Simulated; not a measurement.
# How long does CCSD(T) take for CH5FSeSi2?

CH5FSeSi2 has 10 atoms, and is taken here as neutral and with spin multiplicity 1. A run at the CCSD(T)/def2-TZVPP level (264 basis functions) finished in 4.7 min, on 4 threads of an Arm Neoverse V1.

Neighbour distances include: Si–Se 2.27 to 2.30 Å, Si–Si 2.74 Å, Si–F 1.60 Å, Si–C 1.87 to 1.88 Å. Single points, computed with an electronic-structure code. Each run used 4 threads of an Arm Neoverse V1.

| Method | Basis | Energy (hartree) | Correlation energy (hartree) | HOMO–LUMO gap (eV) | Dipole (D) | Wall time | Notes |
| --- | --- | --- | --- | --- | --- | --- | --- |
| PBE-D4 | def2-TZVPP (264 functions) | −3120.90692 | – | 4.87 | 2.11 | 3.2 s | also forces |
| r²SCAN-D4 | def2-TZVPP (264 functions) | −3121.58775 | – | 5.48 | 2.24 | 7.0 s | also forces |
| PBE0-D4 | def2-TZVPP (264 functions) | −3121.05020 | – | 6.80 | – | 4.7 s |  |
| ωB97M-V | def2-TZVPP (264 functions) | −3121.48989 | – | 10.59 | 2.28 | 17 s | also forces |
| ωB97X-V | def2-TZVPP (264 functions) | −3121.35542 | – | 11.03 | – | 12 s |  |
| B2PLYP | def2-TZVPP (264 functions) | −3120.99996 | – | – | – | 8.0 s | 21 frozen orbitals |
| MP2 | def2-QZVPP (493 functions) | −3119.50368 | −1.28526 | – | – | 30 s | 21 frozen orbitals |
| CCSD(T) | def2-TZVPP (264 functions) | −3119.14632 | −0.99967 | – | – | 4.7 min | 21 frozen orbitals |

At the same numerical settings on the same kind of machine, r²SCAN-D4/def2-TZVPP took about 2.2 times as long as PBE-D4/def2-TZVPP, and ωB97M-V/def2-TZVPP about 5.4 times. No ratio to PBE-D4/def2-TZVPP is drawn for the other higher levels, since the runs differ in settings.

The CCSD(T)/def2-TZVPP run was launched with `dft run in.yaml --threads 4 --pin off --events-out ev --progress --plain --max-ram 10444MiB`.

Each time is the wall time of a single run on a host shared with other jobs, which makes it rough. The times of the program are those of a development build of December 2026. Unless noted, its times include a search for a lower state from other starts. The results hold for the settings shown, and need not be converged.
